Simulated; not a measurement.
# Timings for BGeNH6O2: revPBE and r²SCANh

BGeNH6O2 has 11 atoms, and is taken here with a charge of −1 and with spin multiplicity 2. A run at the r²SCANh/def2-SVPD level (172 basis functions) needed 23 s, on 4 threads of an Arm Neoverse V1. Every run below took under a minute.

Neighbour distances include: Ge–O 1.80 Å, Ge–N 1.84 Å, B–Ge 2.08 Å, B–O 1.35 Å. Single points, run with an electronic-structure code. Hardware for each run: 4 threads of an Arm Neoverse V1.

| Method | Basis | Energy (hartree) | Wall time | Notes |
| --- | --- | --- | --- | --- |
| revPBE-D3(BJ)-ATM | cc-pVTZ-DK (247 functions) | −2332.57238 | 7.0 s | unrestricted |
| r²SCANh | def2-SVPD (172 functions) | −2310.15154 | 23 s | restricted open-shell |

No cost ratio is given, since the runs differ in settings.

The r²SCANh/def2-SVPD run was launched with `dft run in.yaml --threads 4 --pin off --events-out ev --progress --plain --max-ram 10444MiB`.

Times are wall-clock times, each measured once on a host shared with other jobs, which makes it rough. The program was a development build of December 2026, and later builds may differ in speed. Unless noted, its times include a search for a lower state from other starts. Results belong to these settings; their convergence is not shown here.
